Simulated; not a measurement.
# The cost of calculations on GaGeH5OF

GaGeH5OF (SMILES [OH2+][GaH][GeH2][F]) has 9 atoms, and is taken here with a charge of +1 and with spin multiplicity 1. A run at the r²SCAN-D4/def2-SVP level (117 basis functions) finished in 1.0 s, on 2 threads of an Intel Xeon 6975P-C (Granite Rapids). Every run below took under ten seconds.

Neighbour distances include: Ga–Ge 2.49 Å, Ge–F 1.80 Å, Ga–O 2.10 Å, Ge–H 1.52 to 1.53 Å. Single points, computed with an electronic-structure code. Each one ran with 2 threads of an Intel Xeon 6975P-C (Granite Rapids).

| Method | Basis | Energy (hartree) | HOMO–LUMO gap (eV) | Wall time | Notes |
| --- | --- | --- | --- | --- | --- |
| r²SCAN-D4 | def2-SVP (117 functions) | −4178.97815 | 4.62 | 1.0 s | no search from other starts |
| HF | STO-3G (51 functions) | −4127.26990 | – | 0.38 s |  |

No ratio is drawn from the two times, since the runs differ in settings.

The r²SCAN-D4/def2-SVP run was launched with `dft run input.yaml --threads 2 --pin off --max-ram 4350MiB --events-out events.jsonl --progress --plain --runs-dir runs`.

Times are wall-clock times, each measured once on a shared host, where other jobs can slow it. The program was a development build of December 2026, and later builds may differ in speed. Unless noted, its times include a search for a lower state from other starts. The results hold for the settings shown, and need not be converged.
